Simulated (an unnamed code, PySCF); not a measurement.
# The cost of calculations on C4H6O

C4H6O (SMILES C1=CCOC1) has 11 atoms, and is taken here as neutral and with spin multiplicity 3, which need not be its ground state. A run at the MP2/cc-pVDZ level (100 basis functions) took 21 s in PySCF, on 1 thread of an Intel Xeon Platinum 8488C (Sapphire Rapids).

Neighbour distances: C–O 1.42 Å, C–C 1.32 to 1.49 Å, C–H 1.08 to 1.10 Å. Single point, computed with the unnamed code. Settings: 6-31G (57 functions); unrestricted; B97. Result: energy −230.90048 hartree.

Neighbour distances: C–O 1.42 Å, C–C 1.32 to 1.49 Å, C–H 1.08 to 1.10 Å. Single point, run with PySCF 2.14.0. Settings: cc-pVDZ (100 functions); unrestricted. MP2 (5 frozen orbitals) took 21 s on 1 thread of an Intel Xeon Platinum 8488C (Sapphire Rapids). Result: energy −230.34226 hartree, correlation energy −0.66962 hartree.

The MP2/cc-pVDZ run was launched with `OMP_NUM_THREADS=1 python calc.py`.

Times are wall-clock times, each measured once on a host shared with other jobs, which makes it rough. The results hold for the settings shown, and need not be converged.
